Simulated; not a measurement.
# Timings for C2H7ClSi3: r²SCAN, CCSD(T) and more

C2H7ClSi3 (SMILES C#C[SiH2][SiH]([SiH3])Cl) has 13 atoms, and is taken here as neutral and with spin multiplicity 1. A run at the CCSD(T)/def2-SVP level (135 basis functions) took 11 s, on 2 threads of an Intel Xeon 6975P-C (Granite Rapids). Every run below took under a minute.

Neighbour distances include: Si–Cl 2.09 Å, Si–Si 2.34 Å, Si–C 1.83 Å, C–C 1.22 Å. Single points, run with an electronic-structure code. Hardware for each run: 2 threads of an Intel Xeon 6975P-C (Granite Rapids).

| Method | Basis | Energy (hartree) | Correlation energy (hartree) | Wall time | Notes |
| --- | --- | --- | --- | --- | --- |
| MP2 | def2-TZVPP (328 functions) | −1407.03301 | −0.85553 | 14 s | 22 frozen orbitals |
| CCSD(T) | def2-SVP (135 functions) | −1406.39792 | −0.77691 | 11 s | 22 frozen orbitals |

No ratio is drawn from the two times, since the runs differ in settings.

Another geometry was used too. Neighbour distances include: Si–Cl 2.06 Å, Si–Si 2.33 Å, Si–C 1.85 Å, C–C 1.20 Å. Single point, computed with an electronic-structure code. Settings: def2-SVP (135 functions); no search from other starts. r²SCAN-D4 took 1.8 s on 2 threads of an Intel Xeon 6975P-C (Granite Rapids). Result: energy −1408.44123 hartree, HOMO–LUMO gap 5.34 eV.

The CCSD(T)/def2-SVP run was launched with `dft run input.yaml --threads 2 --pin off --max-ram 5220MiB --events-out events.jsonl --progress --plain --runs-dir runs`.

Each time is the wall time of a single run on a shared host, where other jobs can slow it. The program was a development build of December 2026, and later builds may differ in speed. Unless noted, its times include a search for a lower state from other starts. The results hold for the settings shown, and need not be converged.
